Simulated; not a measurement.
InAl7P8 at 2 levels of theory: results, times and hardware

The system is a periodic cell of composition InAl7P8. A run at the r²SCAN level (64 atoms, 1×1×1 shifted k mesh) took 7.3 s, on one NVIDIA H100 GPU and 4 threads of an AMD EPYC 7R13 (Zen 3). Every run below took under ten seconds.

Cell: 64 atoms, edges of 11.037 Å, angles of 90°, 21.01 Å³ per atom. Single point with forces, populations and analysis of states, run with an electronic-structure code. Settings: plane waves to 500 eV with PAW; a 1×1×1 shifted k mesh; no spin polarisation; symmetry off. r²SCAN took 7.3 s on one NVIDIA H100 GPU and 4 threads of an AMD EPYC 7R13 (Zen 3). Result: gap 2.47 eV, largest force 0.067 eV/Å.

Starting cell: 64 atoms, space group P1, edges of 11.038 Å, angles of 90°, 21.01 Å³ per atom. Relaxation of the atoms and part of the cell, run with an electronic-structure code. Further output: populations and fields on a grid. Settings: plane waves to 420 eV with PAW; a 1×1×1 shifted k mesh; no spin polarisation; symmetry off. PBEsol took 9.4 s on one NVIDIA H100 GPU and 4 threads of an AMD EPYC 7R13 (Zen 3). Result: relaxed volume 21.01 Å³/atom, gap 2.02 eV.

The r²SCAN run was launched with:
    dft run in.yaml --threads 4 --pin off --max-ram 38950MiB --runs-dir r --events-out ev --progress --plain --backend cuda --devices 0, --max-vram 37GiB

Times are wall-clock times, each measured once on a host shared with other jobs, which makes it rough. Other jobs may have used the GPU too. The program was a development build of December 2026, and later builds may differ in speed. Gaps are read on the k mesh, which can miss the band edges. The results hold for the settings shown, and need not be converged.
